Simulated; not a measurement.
# Al2H2O2 at 6 levels of theory: results, times and hardware

Al2H2O2 has 6 atoms, and is taken here as neutral and with spin multiplicity 1. A run at the CCSD(T)/def2-TZVPP level (174 basis functions) needed 30 s, on 2 threads of an Arm Neoverse V1. Every run below took under a minute.

Neighbour distances: Al–O 1.69 Å, Al–H 1.57 Å, O–H 0.96 Å. Single points, computed with an electronic-structure code. Settings: def2-TZVPP (174 functions). Each run used 2 threads of an Arm Neoverse V1.

| Method | Energy (hartree) | Correlation energy (hartree) | HOMO–LUMO gap (eV) | Wall time | Notes |
| --- | --- | --- | --- | --- | --- |
| PBE-D4 | −636.32217 | – | – | 1.9 s |  |
| r²SCAN-D4 | −636.62387 | – | – | 4.4 s |  |
| B3LYP-D4 | −636.81141 | – | – | 2.8 s |  |
| PBE0-D4 | −636.36261 | – | 5.59 | 2.8 s |  |
| ωB97M-V | −636.68803 | – | – | 9.0 s |  |
| CCSD(T) | −635.63099 | −0.64813 | – | 30 s | 12 frozen orbitals |

At the same numerical settings on the same kind of machine, r²SCAN-D4 took about 2.3 times as long as PBE-D4, ωB97M-V about 4.8 times and CCSD(T) about 16 times.

The CCSD(T) run was launched with `dft run in.yaml --threads 2 --pin off --events-out ev --progress --plain --max-ram 4352MiB`.

Times are wall-clock times, each measured once on a shared host, where other jobs can slow it. The times of the program are those of a development build of December 2026. Unless noted, its times include a search for a lower state from other starts. The results hold for the settings shown, and need not be converged.
